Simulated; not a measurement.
# Timings for C4H4CuF3N2: PBE, CCSD(T) and more

C4H4CuF3N2 has 14 atoms, and is taken here as neutral and with spin multiplicity 1. A run at the CCSD(T)/def2-SVP level (177 basis functions) finished in 3.3 min, on 4 threads of an Arm Neoverse V1, building on an earlier run.

Neighbour distances include: Cu–C 1.89 to 1.95 Å, C–F 1.38 Å, C–N 1.37 to 1.39 Å, C–C 1.37 Å. Single points, computed with an electronic-structure code. Settings: no search from other starts.

| Method | Basis | Energy (hartree) | Correlation energy (hartree) | HOMO–LUMO gap (eV) | Dipole (D) | Wall time | Hardware | Notes |
| --- | --- | --- | --- | --- | --- | --- | --- | --- |
| BLYP-D4 | def2-TZVP (348 functions) | −2204.67170 | – | 3.07 | – | 7.0 s | 4 threads, Arm Neoverse V1 | started from an earlier run |
| PBE-D4 | def2-TZVP (348 functions) | −2203.83048 | – | 3.01 | – | 6.5 s | 4 threads, Arm Neoverse V1 | started from an earlier run |
| r²SCAN-D4 | def2-TZVP (348 functions) | −2204.37321 | – | 3.28 | – | 13 s | 4 threads, Arm Neoverse V1 | started from an earlier run |
| HF | x2c-TZVPPall (399 functions) | −2214.75868 | – | – | 12.63 | 19 s | 4 threads, Arm Neoverse V1 | also forces |
| PBE0-D4 | def2-TZVP (348 functions) | −2203.81793 | – | 5.18 | – | 9.5 s | 4 threads, Arm Neoverse V2 | started from an earlier run |
| r²SCAN0-D4 | def2-TZVP (348 functions) | −2204.23112 | – | 5.39 | – | 20 s | 4 threads, Arm Neoverse V1 | started from an earlier run |
| r²SCANh-D4 | def2-TZVP (348 functions) | −2204.31469 | – | 4.11 | – | 19 s | 4 threads, Arm Neoverse V1 | started from an earlier run |
| MP2 | def2-TZVP (348 functions) | −2202.39627 | −2.24088 | – | – | 17 s | 4 threads, Arm Neoverse V1 | 18 frozen orbitals; started from an earlier run |
| RPA@PBE | def2-TZVP (348 functions) | −2203.25250 | −3.25131 | – | – | 25 s | 4 threads, Arm Neoverse V1 | 18 frozen orbitals; started from an earlier run |
| CCSD(T) | def2-SVP (177 functions) | −2201.04657 | −1.78988 | – | – | 3.3 min | 4 threads, Arm Neoverse V1 | 18 frozen orbitals; started from an earlier run |

No ratio to PBE-D4/def2-TZVP is drawn for the higher levels, because of different hardware or settings or a start from an earlier run.

The CCSD(T)/def2-SVP run was launched with `dft run in.yaml --threads 4 --pin off --events-out ev --progress --plain --max-ram 4787MiB`.

Times are wall-clock times, each measured once on a host shared with other jobs, which makes it rough. The program was a development build of December 2026, and later builds may differ in speed. The results hold for the settings shown, and need not be converged.
